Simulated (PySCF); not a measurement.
Timings for C8H13NSi: WP04, PBE0 and more

C8H13NSi (SMILES C[Si](C)(C)c1ccccn1) has 23 atoms, and is taken here as neutral and with spin multiplicity 1. An NMR calculation at the PBE0/pcSseg-1 level (242 basis functions) finished in 58 s in PySCF, on 1 thread of an Intel Xeon Platinum 8488C (Sapphire Rapids). Every run below took under five minutes.

Neighbour distances: Si–C 1.88 to 1.90 Å, C–N 1.33 to 1.35 Å, C–C 1.39 to 1.40 Å, C–H 1.09 to 1.10 Å. NMR calculations, computed with PySCF 2.14.0 (with in-house routines). Settings: pcSseg-1 (242 functions); density fitting; continuum solvent, chloroform. Each one ran with 1 thread of an Intel Xeon Platinum 8488C (Sapphire Rapids).

Method   Mean C shielding (ppm)  Mean H shielding (ppm)  HOMO–LUMO gap (eV)  Wall time
PBE0     93.4                    28.58                   6.25                58 s
WP04     81.4                    28.98                   5.32                65 s
ωB97X-D  92.9                    28.69                   9.90                71 s

Each time is the wall time of a single run on a shared host, where other jobs can slow it. Results belong to these settings; their convergence is not shown here.
